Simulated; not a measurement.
# AlSiH2F2: results and run times by method

AlSiH2F2 has 6 atoms, and is taken here with a charge of −1 and with spin multiplicity 1. A run at the r²SCAN-D4/def2-SVPD level (110 basis functions) took 0.92 s, on 2 threads of an Intel Xeon 6975P-C (Granite Rapids).

Neighbour distances: Al–Si 2.32 Å, Al–F 1.73 Å, F–H 0.99 Å. No bond of normal length joins AlSiF, HF and H, which come within 1.44 Å. Single points, run with an electronic-structure code. Each one ran with 2 threads of an Intel Xeon 6975P-C (Granite Rapids).

| Method | Basis | Energy (hartree) | HOMO–LUMO gap (eV) | Wall time | Notes |
| --- | --- | --- | --- | --- | --- |
| r²SCAN-D4 | def2-SVPD (110 functions) | −732.38741 | 0.75 | 0.92 s | no search from other starts |
| HF | STO-3G (30 functions) | −721.39682 | – | 0.08 s |  |

No cost ratio is given, since the runs differ in settings. The highest filled level lies above zero in at least one run, where the extra charge is then held only by the finite basis.

The r²SCAN-D4/def2-SVPD run was launched with `dft run input.yaml --threads 2 --pin off --max-ram 4350MiB --events-out events.jsonl --progress --plain --runs-dir runs`.

Times are wall-clock times, each measured once on a host shared with other jobs, which makes it rough. The program was a development build of December 2026, and later builds may differ in speed. Unless noted, its times include a search for a lower state from other starts. Results belong to these settings; their convergence is not shown here.
